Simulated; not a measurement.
# C6H7F3 at 3 levels of theory: results, times and hardware

C6H7F3 (SMILES FC1CC(F)C2(F)CC12) has 16 atoms, and is taken here as neutral and with spin multiplicity 1. A run at the CCSD(T)/def2-SVP level (161 basis functions) took 64 s, on 4 threads of an Arm Neoverse V2.

Neighbour distances: C–F 1.35 to 1.38 Å, C–C 1.49 to 1.53 Å, C–H 1.09 to 1.10 Å. Single points, run with an electronic-structure code. Hardware for each run: 4 threads of an Arm Neoverse V2.
- MP2 (def2-TZVPP, 377 functions; 9 frozen orbitals): 11 s; energy −531.49652 hartree, correlation energy −1.72356 hartree
- CCSD(T) (def2-SVP, 161 functions; 9 frozen orbitals): 64 s; energy −530.59760 hartree, correlation energy −1.45281 hartree

No ratio is drawn from the two times, since the runs differ in settings.

Another geometry was used too. Neighbour distances: C–F 1.36 to 1.38 Å, C–C 1.50 to 1.54 Å, C–H 1.08 to 1.10 Å. Single point, computed with an electronic-structure code. Settings: def2-SVP (161 functions); no search from other starts. r²SCAN-D4 took 2.1 s on 4 threads of an Arm Neoverse V2. Result: energy −531.67471 hartree.

The CCSD(T)/def2-SVP run was launched with `dft run input.yaml --threads 4 --pin off --max-ram 7830MiB --events-out events.jsonl --progress --plain --runs-dir runs`.

Each time is the wall time of a single run on a shared host, where other jobs can slow it. The program was a development build of December 2026, and later builds may differ in speed. Unless noted, its times include a search for a lower state from other starts. The results hold for the settings shown, and need not be converged.
